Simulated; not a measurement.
# Timings for CH4GeSi: PBE, CCSD(T) and more

CH4GeSi (SMILES [CH]1=[SiH][GeH2]1) has 7 atoms, and is taken here as neutral and with spin multiplicity 1. A run at the CCSD(T)/def2-TZVPP level (177 basis functions) took 53 s, on 2 threads of an Arm Neoverse V2. Every run below took under a minute.

Neighbour distances include: Ge–Si 2.27 Å, Ge–C 1.96 Å, Si–C 1.70 Å, Ge–H 1.54 Å. Single points, run with an electronic-structure code. Settings: def2-TZVPP (177 functions). Hardware for each run: 2 threads of an Arm Neoverse V2.

| Method | Energy (hartree) | Correlation energy (hartree) | HOMO–LUMO gap (eV) | Wall time | Notes |
| --- | --- | --- | --- | --- | --- |
| PBE-D4 | −2406.41087 | – | – | 2.2 s |  |
| r²SCAN-D4 | −2406.86435 | – | – | 5.0 s |  |
| B3LYP-D4 | −2406.99969 | – | – | 3.5 s |  |
| PBE0-D4 | −2406.49319 | – | 5.35 | 4.6 s |  |
| ωB97M-V | −2406.75725 | – | – | 12 s |  |
| CCSD(T) | −2404.98882 | −0.58995 | – | 53 s | 15 frozen orbitals |

At the same numerical settings on the same kind of machine, r²SCAN-D4 took about 2.3 times as long as PBE-D4, ωB97M-V about 5.3 times and CCSD(T) about 24 times.

The CCSD(T) run was launched with `dft run in.yaml --threads 2 --pin off --events-out ev --progress --plain --max-ram 4352MiB`.

Times are wall-clock times, each measured once on a shared host, where other jobs can slow it. The times of the program are those of a development build of December 2026. Unless noted, its times include a search for a lower state from other starts. Results belong to these settings; their convergence is not shown here.
